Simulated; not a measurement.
What PBE and CCSD(T) cost for CaBr2

CaBr2 has 3 atoms, and is taken here with a charge of +1 and with spin multiplicity 2. A run at the CCSD(T)/def2-TZVPP level (132 basis functions) needed 35 s, on 4 threads of an Arm Neoverse V1, building on an earlier run. Every run below took under a minute.

Neighbour distances: Ca–Br 2.61 Å. Single points, computed with an electronic-structure code. Settings: unrestricted; no search from other starts; started from an earlier run. Hardware for each run: 4 threads of an Arm Neoverse V1.

Method     Basis                       Energy (hartree)  Correlation energy (hartree)  Wall time  Notes
PBE-D4     def2-TZVP (132 functions)   −5824.73770       –                             6.0 s
r²SCAN-D4  def2-TZVP (132 functions)   −5825.66445       –                             15 s
PBE0-D4    def2-TZVP (132 functions)   −5824.95012       –                             12 s
CCSD(T)    def2-TZVPP (132 functions)  −5822.20307       −0.75633                      35 s       23 frozen orbitals

No ratio to PBE-D4/def2-TZVP is drawn for r²SCAN-D4/def2-TZVP, PBE0-D4/def2-TZVP or CCSD(T)/def2-TZVPP, because of different settings or a start from an earlier run.

The CCSD(T)/def2-TZVPP run was launched with:
    dft run in.yaml --threads 4 --pin off --events-out ev --progress --plain --max-ram 3916MiB

Each time is the wall time of a single run on a host shared with other jobs, which makes it rough. The program was a development build of December 2026, and later builds may differ in speed. Results belong to these settings; their convergence is not shown here.
